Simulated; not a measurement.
# CH2B2ClF2 at 2 levels of theory: results, times and hardware

CH2B2ClF2 has 8 atoms, and is taken here as neutral and with spin multiplicity 2. A run at the r²SCAN-D4/def2-SVP level (98 basis functions) finished in 2.1 s, on 2 threads of an Intel Xeon Platinum 8488C (Sapphire Rapids). Every run below took under ten seconds.

Neighbour distances include: B–Cl 1.66 Å, B–F 1.35 Å, B–C 1.52 to 1.63 Å, B–B 1.84 Å. Single points, computed with an electronic-structure code. Settings: unrestricted. Each run used 2 threads of an Intel Xeon Platinum 8488C (Sapphire Rapids).

| Method | Basis | Energy (hartree) | Wall time | Notes |
| --- | --- | --- | --- | --- |
| r²SCAN-D4 | def2-SVP (98 functions) | −748.45418 | 2.1 s | no search from other starts |
| HF | STO-3G (36 functions) | −738.01999 | 0.28 s |  |

No ratio is drawn from the two times, since the runs differ in settings.

The r²SCAN-D4/def2-SVP run was launched with `dft run input.yaml --threads 2 --pin off --max-ram 4350MiB --events-out events.jsonl --progress --plain --runs-dir runs`.

Each time is the wall time of a single run on a shared host, where other jobs can slow it. The times of the program are those of a development build of December 2026. Unless noted, its times include a search for a lower state from other starts. Results belong to these settings; their convergence is not shown here.
